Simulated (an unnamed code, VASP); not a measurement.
# How long does HSE06 take for AlBP2?

The system is a crystal of composition AlBP2. A run at the HSE06 level (8 atoms, 4×2×4 k mesh) needed 46 s in the unnamed code, on 4 threads of an Intel Xeon Platinum 8488C (Sapphire Rapids).

Cell: 8 atoms, space group Pmn2_1, edges of 3.494, 7.196 and 5.008 Å, angles of 90°, 15.74 Å³ per atom. Single points with forces, stress and bands on a path, run with the unnamed code. Settings: no spin polarisation. Hardware for each run: 4 threads of an Intel Xeon Platinum 8488C (Sapphire Rapids).

| Method | Basis | k mesh | Gap (eV) | Pressure (GPa) | Largest force (eV/Å) | Wall time | Notes |
| --- | --- | --- | --- | --- | --- | --- | --- |
| PBE | PAW, 420 eV | 8×4×6 | 0.54 | 1.1 | 0.164 | 6.6 s |  |
| r²SCAN | PAW, 500 eV | 8×4×6 | 0.80 | 0.0 | 0.006 | 9.7 s | also fields on a grid |
| HSE06 | PAW, 420 eV | 4×2×4 | 1.22 | −0.6 | 0.110 | 46 s |  |
| PBE0 | PAW, 420 eV | 4×2×4 | 1.91 | −0.7 | 0.099 | 44 s |  |

No ratio to PBE is drawn for r²SCAN, HSE06 or PBE0, since the runs differ in settings.

The cell is the same as above. Single points with forces and stress, computed with VASP 6.6.1. Settings: no spin polarisation.

| Method | Basis | k mesh | Gap (eV) | Pressure (GPa) | Largest force (eV/Å) | Hardware | Notes |
| --- | --- | --- | --- | --- | --- | --- | --- |
| PBE | PAW (Al, B, P), 500 eV | 8×4×6 | 0.53 | 1.0 | 0.162 | 1 MPI rank, AMD EPYC (Zen 5) | also fields on a grid |
| r²SCAN | PAW (Al, B, P), 550 eV | 6×4×6 | 0.81 | −0.4 | 0.016 | 1 MPI rank, AMD EPYC (Zen 5) |  |
| HSE06 | PAW (Al, B, P), 420 eV | 4×2×4 | 1.21 | −1.0 | 0.104 | 1 MPI rank, Intel Xeon |  |

Starting cell: 8 atoms, space group Pmn2_1, edges of 3.499, 7.226 and 5.021 Å, angles of 90°, 15.87 Å³ per atom. Relaxation of cell and atoms, run with the unnamed code. Further output: fields on a grid. Settings: plane waves to 500 eV with PAW; a 6×4×6 k mesh; no spin polarisation. r²SCAN took 23 s on 4 threads of an Intel Xeon Platinum 8488C (Sapphire Rapids). Result: relaxed volume 15.74 Å³/atom, gap 0.80 eV.

The HSE06 (unnamed code) run was launched with `dft run input.yaml --threads 4 --pin off --max-ram 6451MiB --backend cpu --events-out ev --progress --plain --runs-dir out`.

Times are wall-clock times, each measured once on a shared host, where other jobs can slow it. The unnamed code was a development build of December 2026, and later builds may differ in speed. Gaps are read on the k mesh, which can miss the band edges. The results hold for the settings shown, and need not be converged.
